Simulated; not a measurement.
# C2H7BClN: results and run times by method

C2H7BClN has 12 atoms, and is taken here as neutral and with spin multiplicity 1. A run at the CCSD(T)/def2-TZVPP level (264 basis functions) finished in 52 s, on 8 threads of an Intel Xeon Platinum 8488C (Sapphire Rapids). Every run below took under a minute.

Neighbour distances include: B–Cl 1.77 Å, C–N 1.44 to 1.45 Å, B–N 1.39 Å, C–H 1.09 to 1.10 Å. The geometry need not be a minimum. Single points, computed with an electronic-structure code. Hardware for each run: 8 threads of an Intel Xeon Platinum 8488C (Sapphire Rapids).

| Method | Basis | Energy (hartree) | Correlation energy (hartree) | HOMO–LUMO gap (eV) | Wall time | Notes |
| --- | --- | --- | --- | --- | --- | --- |
| LDA | def2-TZVPP (264 functions) | −617.39557 | – | – | 0.80 s |  |
| PBE-D4 | def2-TZVPP (264 functions) | −619.97128 | – | – | 1.1 s |  |
| B97M-V | def2-TZVPP (264 functions) | −620.26042 | – | – | 3.1 s |  |
| r²SCAN-D4 | def2-TZVPP (264 functions) | −620.24813 | – | – | 1.8 s |  |
| HF | STO-3G (36 functions) | −611.67902 | – | – | 0.20 s |  |
| B3LYP-D4 | def2-TZVPP (264 functions) | −620.41752 | – | – | 1.2 s |  |
| PBE0-D4 | def2-TZVPP (264 functions) | −620.03335 | – | 7.63 | 1.4 s |  |
| ωB97M-V | def2-TZVPP (264 functions) | −620.27069 | – | – | 3.0 s |  |
| B2PLYP | def2-TZVPP (264 functions) | −620.09988 | – | – | 2.9 s | 9 frozen orbitals |
| MP2 | def2-QZVPP (508 functions) | −619.53093 | −0.91750 | – | 11 s | 9 frozen orbitals |
| RPA@PBE | def2-TZVPP (264 functions) | −619.96689 | −1.42571 | – | 2.3 s | 9 frozen orbitals |
| CCSD(T) | def2-TZVPP (264 functions) | −619.53706 | −0.94398 | – | 52 s | 9 frozen orbitals |

With matching settings and hardware, B2PLYP/def2-TZVPP took about 2.7 times as long as PBE-D4/def2-TZVPP, RPA@PBE/def2-TZVPP about 2.2 times and CCSD(T)/def2-TZVPP about 49 times. No ratio to PBE-D4/def2-TZVPP is drawn for MP2/def2-QZVPP, since the runs differ in settings.

The CCSD(T)/def2-TZVPP run was launched with `dft run in.yaml --threads 8 --pin off --events-out ev --progress --plain --max-ram 19148MiB`.

Each time is the wall time of a single run on a host shared with other jobs, which makes it rough. The program was a development build of December 2026, and later builds may differ in speed. Unless noted, its times include a search for a lower state from other starts. Results belong to these settings; their convergence is not shown here.
